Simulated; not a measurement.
# BSi2NH8 at 2 levels of theory: results, times and hardware

BSi2NH8 has 12 atoms, and is taken here with a charge of −1 and with spin multiplicity 2. A run at the PBE0/def2-TZVPD level (232 basis functions) took 55 s, on 2 threads of an Intel Xeon at 2.7 GHz.

Neighbour distances: Si–N 1.75 to 1.76 Å, B–N 1.41 Å, Si–H 1.48 to 1.49 Å, B–H 1.20 Å. Single point with forces, computed with an electronic-structure code. Settings: def2-TZVPP (258 functions); unrestricted. CAM-B3LYP took 21 s on 4 threads of an Arm Neoverse N1. Result: energy −663.43415 hartree.

Another geometry was used too. Neighbour distances: Si–N 1.77 Å, B–N 1.41 Å, Si–H 1.49 Å, B–H 1.21 Å. Single point, computed with an electronic-structure code. Settings: def2-TZVPD (232 functions); unrestricted; no search from other starts. PBE0 took 55 s on 2 threads of an Intel Xeon at 2.7 GHz. Result: energy −663.11424 hartree.

The PBE0/def2-TZVPD run was launched with `dft run input.yaml --threads 2 --pin off --max-ram 4350MiB --events-out events.jsonl --progress --plain --runs-dir runs`.

Each time is the wall time of a single run on a shared host, where other jobs can slow it. The times of the program are those of a development build of December 2026. Unless noted, its times include a search for a lower state from other starts. The results hold for the settings shown, and need not be converged.
